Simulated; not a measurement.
What r²SCAN and PBE0 cost for CH4AlCl3O

CH4AlCl3O (SMILES C[OH+][Al-]([Cl])([Cl])[Cl]) has 10 atoms, and is taken here as neutral and with spin multiplicity 3, which need not be its ground state. A run at the PBE0/def2-SVPD level (180 basis functions) needed 18 s, on 2 threads of an Intel Xeon 6975P-C (Granite Rapids). Every run below took under a minute.

Neighbour distances include: Al–Cl 2.11 to 2.12 Å, Al–O 1.93 Å, C–O 1.43 Å, O–H 0.97 Å. Single point, run with an electronic-structure code. Settings: def2-SVPD (180 functions); unrestricted. PBE0 took 18 s on 2 threads of an Intel Xeon 6975P-C (Granite Rapids). Result: energy −1737.49658 hartree.

Another geometry was used too. Neighbour distances include: Al–Cl 2.05 to 2.06 Å, Al–O 2.02 Å, C–O 1.42 Å, O–H 0.96 Å. Single point, computed with an electronic-structure code. Settings: def2-SVP (120 functions); unrestricted; no search from other starts. r²SCAN-D4 took 5.4 s on 2 threads of an Intel Xeon 6975P-C (Granite Rapids). Result: energy −1737.97478 hartree.

The PBE0/def2-SVPD run was launched with:
    dft run input.yaml --threads 2 --pin off --max-ram 5220MiB --events-out events.jsonl --progress --plain --runs-dir runs

Times are wall-clock times, each measured once on a host shared with other jobs, which makes it rough. The program was a development build of December 2026, and later builds may differ in speed. Unless noted, its times include a search for a lower state from other starts. Results belong to these settings; their convergence is not shown here.
